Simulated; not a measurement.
# SiH5OBr at 12 levels of theory: results, times and hardware

SiH5OBr has 8 atoms, and is taken here as neutral and with spin multiplicity 1. A run at the CCSD(T)/def2-TZVPP level (191 basis functions) finished in 52 s, on 4 threads of an Arm Neoverse V2. Every run below took under a minute.

Neighbour distances: Si–O 1.64 Å, Br–H 1.42 Å, Si–H 1.48 to 1.50 Å, O–H 0.96 Å. No bond of normal length joins SiH4O and HBr, which come within 2.33 Å. The geometry need not be a minimum. Single points, computed with an electronic-structure code. Each run used 4 threads of an Arm Neoverse V2.

| Method | Basis | Energy (hartree) | Correlation energy (hartree) | HOMO–LUMO gap (eV) | Wall time | Notes |
| --- | --- | --- | --- | --- | --- | --- |
| BLYP-D4 | def2-TZVPP (191 functions) | −2941.96994 | – | – | 1.4 s |  |
| PBE-D4 | def2-TZVPP (191 functions) | −2941.33284 | – | – | 1.4 s |  |
| B97M-V | def2-TZVPP (191 functions) | −2941.39838 | – | – | 6.0 s |  |
| r²SCAN-D4 | def2-TZVPP (191 functions) | −2941.87754 | – | – | 2.9 s |  |
| HF | STO-3G (37 functions) | −2906.98999 | – | – | 0.10 s |  |
| B3LYP-D4 | def2-TZVPP (191 functions) | −2942.02511 | – | – | 1.8 s |  |
| PBE0-D4 | def2-TZVPP (191 functions) | −2941.45526 | – | 8.23 | 2.0 s |  |
| ωB97M-V | def2-TZVPP (191 functions) | −2941.75559 | – | – | 6.5 s |  |
| B2PLYP | def2-TZVPP (191 functions) | −2941.40369 | – | – | 3.4 s | 15 frozen orbitals |
| MP2 | def2-QZVPP (366 functions) | −2940.29190 | −1.01755 | – | 12 s | 15 frozen orbitals |
| RPA@PBE | def2-TZVPP (191 functions) | −2940.25354 | −1.08680 | – | 3.0 s | 15 frozen orbitals |
| CCSD(T) | def2-TZVPP (191 functions) | −2939.93559 | −0.72427 | – | 52 s | 15 frozen orbitals |

With matching settings and hardware, B2PLYP/def2-TZVPP took about 2.5 times as long as PBE-D4/def2-TZVPP, RPA@PBE/def2-TZVPP about 2.2 times and CCSD(T)/def2-TZVPP about 38 times. No ratio to PBE-D4/def2-TZVPP is drawn for MP2/def2-QZVPP, since the runs differ in settings.

The CCSD(T)/def2-TZVPP run was launched with `dft run in.yaml --threads 4 --pin off --events-out ev --progress --plain --max-ram 9574MiB`.

Times are wall-clock times, each measured once on a shared host, where other jobs can slow it. The times of the program are those of a development build of December 2026. Unless noted, its times include a search for a lower state from other starts. The results hold for the settings shown, and need not be converged.
